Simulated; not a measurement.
# What PBE and r²SCAN cost for Li2Rh3

The system is a crystal of composition Li2Rh3. A run at the r²SCAN level (10 atoms, 8×8×8 k mesh) took 2.3 min, on 1 thread of an Arm Neoverse V1. Every run below took under ten minutes.

Cell: 10 atoms, space group Cmcm, edges of 6.810, 6.810 and 4.460 Å, angles of 90°, 90° and 41°, 13.56 Å³ per atom. Single points with forces and stress, run with an electronic-structure code. Settings: an 8×8×8 k mesh; no spin polarisation. Hardware for each run: 1 thread of an Arm Neoverse V1.
- PBE (plane waves to 420 eV with PAW; also bands on a path, DOS, Bader charges, populations and fields on a grid): 6.0 min; no gap, pressure 0.0 GPa, largest force 0.005 eV/Å
- r²SCAN (plane waves to 500 eV with PAW): 2.3 min; no gap, pressure −3.4 GPa, largest force 0.189 eV/Å

No cost ratio is given, since the runs differ in settings.

The r²SCAN run was launched with `dft run input.yaml --threads 1 --pin off --max-ram 2560MiB --backend cpu --events-out ev --progress --plain --runs-dir out`.

Each time is the wall time of a single run on a host shared with other jobs, which makes it rough. The times of the program are those of a development build of December 2026. The results hold for the settings shown, and need not be converged.
